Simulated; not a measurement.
# How long does CCSD(T) take for CH7NSiZn?

CH7NSiZn (SMILES C[N]([SiH3])[ZnH]) has 11 atoms, and is taken here as neutral and with spin multiplicity 1. A run at the CCSD(T)/def2-TZVPP level (266 basis functions) finished in 49 s, on 4 threads of an Intel Xeon 6985P-C. Every run below took under a minute.

Neighbour distances include: Zn–N 1.83 Å, Si–N 1.71 Å, C–N 1.46 Å, Zn–H 1.52 Å. Single points, run with an electronic-structure code. Each run used 4 threads of an Intel Xeon 6985P-C.

| Method | Basis | Energy (hartree) | Correlation energy (hartree) | HOMO–LUMO gap (eV) | Dipole (D) | Wall time | Notes |
| --- | --- | --- | --- | --- | --- | --- | --- |
| LDA | def2-TZVPP (266 functions) | −2161.09123 | – | 4.05 | – | 0.85 s |  |
| revPBE-D4 | def2-TZVPP (266 functions) | −2165.81805 | – | 4.21 | – | 1.3 s |  |
| B97M-V | def2-TZVPP (266 functions) | −2165.56933 | – | 4.53 | – | 4.0 s |  |
| r²SCAN-D4 | def2-TZVPP (266 functions) | −2165.90986 | – | 4.78 | 1.20 | 2.6 s | also forces |
| HSE06-D4 | def2-TZVPP (266 functions) | −2165.50765 | – | 5.37 | – | 2.2 s |  |
| PBE0-D4 | def2-TZVPP (266 functions) | −2165.52227 | – | 6.13 | – | 1.9 s |  |
| ωB97X-V | def2-TZVPP (266 functions) | −2165.76433 | – | 10.22 | – | 4.8 s |  |
| PBE-QIDH | def2-TZVPP (266 functions) | −2165.17367 | – | – | – | 3.4 s | 16 frozen orbitals |
| MP2 | def2-QZVPP (494 functions) | −2164.33820 | −1.10672 | – | – | 14 s | 16 frozen orbitals |
| RPA@PBE | def2-TZVPP (266 functions) | −2164.65520 | −1.55872 | – | – | 3.2 s | 16 frozen orbitals |
| CCSD(T) | def2-TZVPP (266 functions) | −2164.23995 | −1.06443 | – | – | 49 s | 16 frozen orbitals |

At the same numerical settings on the same kind of machine, PBE-QIDH/def2-TZVPP took about 2.6 times as long as revPBE-D4/def2-TZVPP, RPA@PBE/def2-TZVPP about 2.4 times and CCSD(T)/def2-TZVPP about 37 times. No ratio to revPBE-D4/def2-TZVPP is drawn for r²SCAN-D4/def2-TZVPP or MP2/def2-QZVPP, since the runs differ in settings.

The CCSD(T)/def2-TZVPP run was launched with `dft run in.yaml --threads 4 --pin off --events-out ev --progress --plain --max-ram 10444MiB`.

Each time is the wall time of a single run on a shared host, where other jobs can slow it. The times of the program are those of a development build of December 2026. Unless noted, its times include a search for a lower state from other starts. The results hold for the settings shown, and need not be converged.
